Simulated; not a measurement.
# Timings for C6H4BF: HF and r²SCAN

C6H4BF (SMILES C#CC1=C(F)BC=C1) has 12 atoms, and is taken here as neutral and with spin multiplicity 1. A run at the r²SCAN-D4/def2-SVP level (132 basis functions) took 7.0 s, on 2 threads of an Intel Xeon at 2.5 GHz (Skylake/Cascade Lake). Every run below took under ten seconds.

Neighbour distances include: C–F 1.35 Å, C–C 1.20 to 1.50 Å, B–C 1.56 to 1.57 Å, C–H 1.05 to 1.08 Å. Single points, run with an electronic-structure code. Each run used 2 threads of an Intel Xeon at 2.5 GHz (Skylake/Cascade Lake).

| Method | Basis | Energy (hartree) | HOMO–LUMO gap (eV) | Wall time | Notes |
| --- | --- | --- | --- | --- | --- |
| r²SCAN-D4 | def2-SVP (132 functions) | −355.13083 | 1.47 | 7.0 s | no search from other starts |
| HF | STO-3G (44 functions) | −349.00680 | – | 1.4 s |  |

No ratio is drawn from the two times, since the runs differ in settings.

The r²SCAN-D4/def2-SVP run was launched with `dft run input.yaml --threads 2 --pin off --max-ram 5220MiB --events-out events.jsonl --progress --plain --runs-dir runs`.

Each time is the wall time of a single run on a shared host, where other jobs can slow it. The program was a development build of December 2026, and later builds may differ in speed. Unless noted, its times include a search for a lower state from other starts. Results belong to these settings; their convergence is not shown here.
